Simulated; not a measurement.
# What PBE and HSE06 cost for Li16LaNb15O47

The system is a supercell of composition Li16LaNb15O47 with a charge of +1 per cell. A run at the HSE06 level (79 atoms, 1×1×1 k mesh) needed 3.6 min, on 8 threads of an Intel Xeon Platinum 8259CL (Cascade Lake), building on an earlier run. Every run below took under five minutes.

Cell: 79 atoms, edges of 11.101 Å, angles of 55.7°, 11.04 Å³ per atom. Single points with forces, computed with an electronic-structure code. Settings: spin-polarised; total moment held. Hardware for each run: 8 threads of an Intel Xeon Platinum 8259CL (Cascade Lake).
- PBE (plane waves to 420 eV with PAW (an earlier set); 2×2×2 shifted mesh; started from an earlier run; also populations, field gradients and analysis of states): 88 s; gap 0.68 eV, largest force 0.167 eV/Å, net moment 1.00 μB
- r²SCAN (plane waves to 500 eV with PAW (an earlier set); 1×1×1 mesh): 34 s; gap 1.16 eV, largest force 0.293 eV/Å, net moment 1.00 μB
- HSE06 (plane waves to 420 eV with PAW (an earlier set); 1×1×1 mesh; started from an earlier run; also populations, field gradients and analysis of states): 3.6 min; gap 2.35 eV, largest force 0.775 eV/Å, net moment 1.00 μB

No ratio to PBE is drawn for r²SCAN or HSE06, since the runs differ in settings.

The HSE06 run was launched with `dft run input.yaml --threads 8 --pin off --max-ram 18841MiB --backend cpu --events-out ev --progress --plain --runs-dir out`.

Times are wall-clock times, each measured once on a shared host, where other jobs can slow it. The program was a development build of December 2026, and later builds may differ in speed. With spin, its times can include a search for a lower state. Gaps lie between the cell's highest filled and lowest empty level on the k mesh. The 1×1×1 mesh is coarse, and a denser one would cost more. Results belong to these settings; their convergence is not shown here.
